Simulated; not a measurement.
# The cost of calculations on AlBHOF2

AlBHOF2 has 6 atoms, and is taken here as neutral and with spin multiplicity 2. A run at the CCSD(T)/def2-SVP level (79 basis functions) finished in 19 s, on 1 thread of an Arm Neoverse V1. Every run below took under a minute.

Neighbour distances include: Al–F 1.66 Å, Al–O 1.80 Å, Al–B 2.28 Å, B–F 1.31 Å. Single points, computed with an electronic-structure code. Settings: def2-SVP (79 functions); unrestricted. Each one ran with 1 thread of an Arm Neoverse V1.

| Method | Energy (hartree) | Correlation energy (hartree) | Wall time | Notes |
| --- | --- | --- | --- | --- |
| PBE | −542.19687 | – | 2.5 s |  |
| SVWN5 | −539.52028 | – | 1.3 s |  |
| r²SCAN | −542.48232 | – | 6.9 s |  |
| HF | −540.78221 | – | 0.91 s |  |
| B3LYP | −542.66418 | – | 3.9 s |  |
| PBE0-D4 | −542.22375 | – | 3.9 s |  |
| ωB97M-V | −542.54573 | – | 17 s |  |
| B2PLYP | −542.28867 | – | 4.8 s | 9 frozen orbitals |
| MP2 | −541.46324 | −0.68103 | 1.1 s | 9 frozen orbitals |
| RPA@PBE | −541.75880 | −1.02897 | 3.9 s | 9 frozen orbitals |
| CCSD(T) | −541.49325 | −0.71104 | 19 s | 9 frozen orbitals |

No ratio to PBE is drawn for the higher levels, because of different settings or searches for a lower state. MP2 gives 96 % of the correlation energy of CCSD(T).

The CCSD(T) run was launched with `dft run in.yaml --threads 1 --pin off --max-ram 3480MiB --events-out events.jsonl --progress --plain --runs-dir runs`.

Times are wall-clock times, each measured once on a shared host, where other jobs can slow it. The times of the program are those of a development build of December 2026. Unless noted, its times include a search for a lower state from other starts. Results belong to these settings; their convergence is not shown here.
